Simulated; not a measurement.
How long does CCSD(T) take for Sb3?

Sb3 has 3 atoms, and is taken here with a charge of −1 and with spin multiplicity 1. A run at the CCSD(T)/def2-TZVPPD level (168 basis functions) finished in 34 s, on 4 threads of an Intel Xeon 6975P-C (Granite Rapids), building on an earlier run.

Neighbour distances: Sb–Sb 2.69 to 3.09 Å. Single points, run with an electronic-structure code. Settings: no search from other starts; core potential; started from an earlier run. Each run used 4 threads of an Intel Xeon 6975P-C (Granite Rapids).

Method      Basis                        Energy (hartree)  Correlation energy (hartree)  HOMO–LUMO gap (eV)  Wall time  Notes
LDA         def2-TZVPD (168 functions)   −719.81264        –                             0.20                0.55 s
PBE-D4      def2-TZVPD (168 functions)   −720.88580        –                             0.22                0.80 s
B97M-V      def2-TZVPD (168 functions)   −720.85404        –                             0.32                2.6 s
r²SCAN-D4   def2-TZVPD (168 functions)   −721.16498        –                             0.30                1.4 s
HSE06-D4    def2-TZVPD (168 functions)   −720.90148        –                             0.64                1.4 s
PBE0-D4     def2-TZVPD (168 functions)   −720.90493        –                             1.34                1.3 s
r²SCANh-D4  def2-TZVPD (168 functions)   −721.12560        –                             0.73                1.9 s
MP2         def2-TZVPD (168 functions)   −718.91484        −1.05753                      –                   2.6 s      12 frozen orbitals
RPA@PBE     def2-TZVPD (168 functions)   −719.20303        −1.38961                      –                   4.8 s      12 frozen orbitals
CCSD(T)     def2-TZVPPD (168 functions)  −718.90700        −1.04969                      –                   34 s       12 frozen orbitals

No ratio to PBE-D4/def2-TZVPD is drawn for the higher levels, because of different settings or a start from an earlier run. The highest filled level lies above zero in at least one run, where the extra charge is then held only by the finite basis.

The CCSD(T)/def2-TZVPPD run was launched with:
    dft run in.yaml --threads 4 --pin off --events-out ev --progress --plain --max-ram 3916MiB

Times are wall-clock times, each measured once on a shared host, where other jobs can slow it. The times of the program are those of a development build of December 2026. Results belong to these settings; their convergence is not shown here.
